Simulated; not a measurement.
# WNH: results and run times by method

WNH has 3 atoms, and is taken here as neutral and with spin multiplicity 1. A run at the CCSDT(Q)/def2-TZVPP level (101 basis functions) finished in 9.5 s, on one NVIDIA H100 GPU and 2 threads of an AMD EPYC 7R13 (Zen 3).

Neighbour distances: W–N 1.69 Å, N–H 1.01 Å. Single points, run with an electronic-structure code. Settings: core potential.

| Method | Basis | Energy (hartree) | Correlation energy (hartree) | Wall time | Hardware | Notes |
| --- | --- | --- | --- | --- | --- | --- |
| BLYP | def2-TZVPP (101 functions) | −122.34779 | – | 17 s | 1 thread, AMD EPYC 7R13 (Zen 3) | unrestricted |
| PBE | def2-TZVPP (101 functions) | −122.33892 | – | 16 s | 1 thread, AMD EPYC 7R13 (Zen 3) | unrestricted |
| r²SCAN | def2-TZVPP (101 functions) | −122.36696 | – | 40 s | 1 thread, AMD EPYC 7R13 (Zen 3) | unrestricted |
| HF | def2-TZVPP (101 functions) | −121.35113 | – | 9.5 s | 1 thread, AMD EPYC 7R13 (Zen 3) | unrestricted |
| B3LYP | def2-TZVPP (101 functions) | −122.38764 | – | 9.0 s | 1 thread, AMD EPYC 7R13 (Zen 3) | unrestricted |
| PBE0 | def2-TZVPP (101 functions) | −122.28069 | – | 11 s | 1 thread, AMD EPYC 7R13 (Zen 3) | unrestricted |
| ωB97M-V | def2-TZVPP (101 functions) | −122.23869 | – | 37 s | 1 thread, AMD EPYC 7R13 (Zen 3) | unrestricted |
| B2PLYP | def2-TZVPP (101 functions) | −122.13053 | – | 19 s | 1 thread, AMD EPYC 7R13 (Zen 3) | 5 frozen orbitals; unrestricted |
| MP2 | def2-SVP (51 functions) | −121.72200 | −0.45845 | 5.0 s | 1 thread, Arm Neoverse V1 | 1 frozen orbital; unrestricted; also forces |
| RPA@PBE | def2-TZVPP (101 functions) | −121.92801 | −0.61337 | 22 s | 1 thread, AMD EPYC 7R13 (Zen 3) | 5 frozen orbitals; unrestricted |
| CCSD(T) | def2-TZVPP (101 functions) | −121.74296 | −0.42353 | 7.0 s | 1 thread, AMD EPYC 7R13 (Zen 3) | 5 frozen orbitals |
| CCSD(T) | def2-QZVPP (168 functions) | −121.76850 | −0.44515 | 12 s | 1 × NVIDIA H100 + 2 threads, AMD EPYC 7R13 (Zen 3) | 5 frozen orbitals |
| CCSDT(Q) | def2-TZVPP (101 functions) | −121.74475 | −0.42532 | 9.5 s | 1 × NVIDIA H100 + 2 threads, AMD EPYC 7R13 (Zen 3) | 5 frozen orbitals |

No ratio to PBE/def2-TZVPP is drawn for the higher levels, because of different hardware or settings or searches for a lower state. ⟨S²⟩ of the unrestricted determinant reaches 1.39, against 0.00 for a pure spin state. CCSDT(Q)/def2-TZVPP lies 1.79 millihartree below CCSD(T)/def2-TZVPP.

The CCSDT(Q)/def2-TZVPP run was launched with `dft run in.yaml --threads 2 --pin off --events-out ev --progress --plain --max-ram 23808MiB --backend cuda --devices 0, --max-vram 18GiB`.

Each time is the wall time of a single run on a shared host, where other jobs can slow it. Other jobs may have used the GPU too. The program was a development build of December 2026, and later builds may differ in speed. Unless noted, its times include a search for a lower state from other starts. The results hold for the settings shown, and need not be converged.
